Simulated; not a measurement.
# The cost of calculations on C2H6AlClSi

C2H6AlClSi (SMILES C=C(Cl)[SiH2][AlH2]) has 11 atoms, and is taken here as neutral and with spin multiplicity 1. A geometry optimisation at the PBE0-D4/def2-TZVP level (209 basis functions) needed 1.8 min, on 4 threads of an Arm Neoverse V2. Every run below took under five minutes.

Neighbour distances at the start include: Al–Si 2.47 Å, C–Cl 1.76 Å, Si–C 1.91 Å, C–C 1.35 Å. Geometry optimisation, computed with an electronic-structure code. Settings: def2-TZVP (209 functions). PBE0-D4 took 1.8 min on 4 threads of an Arm Neoverse V2. Result: energy −1071.48187 hartree, dipole 2.17 D.

Neighbour distances at the start include: Al–Si 2.38 Å, C–Cl 1.74 Å, Si–C 1.87 Å, C–C 1.28 Å. Geometry optimisation, run with an electronic-structure code. Settings: def2-SVP (112 functions). PBE-D4 took 9.0 s on 4 threads of an Arm Neoverse V2. Result: energy −1070.93954 hartree, dipole 1.19 D.

The PBE0-D4/def2-TZVP run was launched with `dft run in.yaml --threads 4 --pin off --events-out ev --progress --plain --max-ram 10444MiB`.

Each time is the wall time of a single run on a shared host, where other jobs can slow it. The program was a development build of December 2026, and later builds may differ in speed. Unless noted, its times include a search for a lower state from other starts. The results hold for the settings shown, and need not be converged.
